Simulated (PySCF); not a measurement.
# Timings for C5H10O4Si: B97-2 and PBE0

C5H10O4Si (SMILES COC(=O)C1CCO[SiH2]O1) has 20 atoms, and is taken here as neutral and with spin multiplicity 1. An NMR calculation at the PBE0/6-31G* level (164 basis functions) took 23 s in PySCF, on 1 thread of an Arm Neoverse V2. Every run below took under a minute.

Neighbour distances include: Si–O 1.63 to 1.64 Å, C–O 1.20 to 1.42 Å, C–C 1.53 to 1.54 Å, Si–H 1.45 to 1.46 Å. NMR calculations, run with PySCF 2.14.0 (with in-house routines). Settings: density fitting. Hardware for each run: 1 thread of an Arm Neoverse V2.

| Method | Basis | Mean C shielding (ppm) | Mean H shielding (ppm) | HOMO–LUMO gap (eV) | Wall time |
| --- | --- | --- | --- | --- | --- |
| B97-2 | def2-SVP (194 functions) | 119.0 | 28.06 | 7.41 | 27 s |
| PBE0 | 6-31G* (164 functions) | 120.5 | 28.30 | 7.81 | 23 s |

No ratio is drawn from the two times, since the runs differ in settings.

Each time is the wall time of a single run on a shared host, where other jobs can slow it. Results belong to these settings; their convergence is not shown here.
